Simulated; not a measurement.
# The cost of calculations on C6H10Cl2Si

C6H10Cl2Si has 19 atoms, and is taken here with a charge of +1 and with spin multiplicity 2. A run at the CCSD(T)/def2-TZVPP level (452 basis functions) took 9.7 min, on one NVIDIA H100 GPU and 5 threads of an AMD EPYC 7R13 (Zen 3). Every run below took under ten minutes.

Neighbour distances: Si–Cl 2.05 to 2.06 Å, Si–C 1.87 Å, C–C 1.33 to 1.49 Å, C–H 1.08 to 1.10 Å. Single points, run with an electronic-structure code. Settings: unrestricted. Hardware for each run: one NVIDIA H100 GPU and 5 threads of an AMD EPYC 7R13 (Zen 3).

| Method | Basis | Energy (hartree) | Correlation energy (hartree) | Wall time | Notes |
| --- | --- | --- | --- | --- | --- |
| PBE-D4 | def2-TZVPP (452 functions) | −1443.61997 | – | 23 s |  |
| r²SCAN-D4 | def2-TZVPP (452 functions) | −1444.22478 | – | 25 s |  |
| B3LYP-D4 | def2-TZVPP (452 functions) | −1444.52943 | – | 30 s |  |
| PBE0-D4 | def2-TZVPP (452 functions) | −1443.74235 | – | 17 s |  |
| ωB97M-V | def2-TZVPP (452 functions) | −1444.24709 | – | 42 s |  |
| B2PLYP | def2-TZVPP (452 functions) | −1443.83307 | – | 33 s | 21 frozen orbitals |
| MP2 | def2-QZVPP (852 functions) | −1442.45964 | −1.53987 | 89 s | 21 frozen orbitals |
| CCSD(T) | def2-TZVPP (452 functions) | −1442.47458 | −1.59940 | 9.7 min | 21 frozen orbitals |

No ratio to PBE-D4/def2-TZVPP is drawn for the higher levels, because of different settings or searches for a lower state. A busy host probably lengthened the runs of PBE-D4/def2-TZVPP, B3LYP-D4/def2-TZVPP and PBE0-D4/def2-TZVPP.

The CCSD(T)/def2-TZVPP run was launched with `dft run in.yaml --threads 5 --pin off --events-out ev --progress --plain --max-ram 66560MiB --backend cuda --devices 0, --max-vram 37GiB`.

Each time is the wall time of a single run on a shared host, where other jobs can slow it. Other jobs may have used the GPU too. The program was a development build of December 2026, and later builds may differ in speed. Unless noted, its times include a search for a lower state from other starts. The results hold for the settings shown, and need not be converged.
